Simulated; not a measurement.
# How long does CCSD(T) take for CHAgFSi?

CHAgFSi (SMILES F[Si+]1[CH][Ag-]1) has 5 atoms, and is taken here as neutral and with spin multiplicity 2. A run at the CCSD(T)/def2-SVP level (82 basis functions) took 74 s, on 1 thread of an Intel Xeon at 2.5 GHz (Skylake/Cascade Lake). Every run below took under five minutes.

Neighbour distances include: Ag–Si 2.77 Å, Ag–C 2.09 Å, Si–F 1.66 Å, Si–C 1.80 Å. Single points, run with an electronic-structure code. Settings: unrestricted; core potential. Each run used 1 thread of an Intel Xeon at 2.5 GHz (Skylake/Cascade Lake).
- PBE0 (def2-TZVPD, 169 functions; also forces): 27 s; energy −574.78712 hartree, dipole 3.92 D
- MP2 (def2-TZVPP, 174 functions; 7 frozen orbitals): 32 s; energy −574.13284 hartree, correlation energy −1.17207 hartree
- CCSD(T) (def2-SVP, 82 functions; 7 frozen orbitals): 74 s; energy −573.40530 hartree, correlation energy −0.75823 hartree

No ratio to PBE0/def2-TZVPD is drawn for MP2/def2-TZVPP or CCSD(T)/def2-SVP, since the runs differ in settings. ⟨S²⟩ of the unrestricted determinant reaches 0.92, against 0.75 for a pure spin state.

Another geometry was used too. Neighbour distances include: Ag–Si 2.55 Å, Ag–C 2.09 Å, Si–F 1.64 Å, Si–C 1.82 Å. Single point, run with an electronic-structure code. Settings: def2-SVP (82 functions); unrestricted; no search from other starts; core potential. r²SCAN-D4 took 7.2 s on 1 thread of an Intel Xeon at 2.5 GHz (Skylake/Cascade Lake). Result: energy −574.70330 hartree.

The CCSD(T)/def2-SVP run was launched with `dft run input.yaml --threads 1 --pin off --max-ram 2610MiB --events-out events.jsonl --progress --plain --runs-dir runs`.

Times are wall-clock times, each measured once on a shared host, where other jobs can slow it. The times of the program are those of a development build of December 2026. Unless noted, its times include a search for a lower state from other starts. The results hold for the settings shown, and need not be converged.
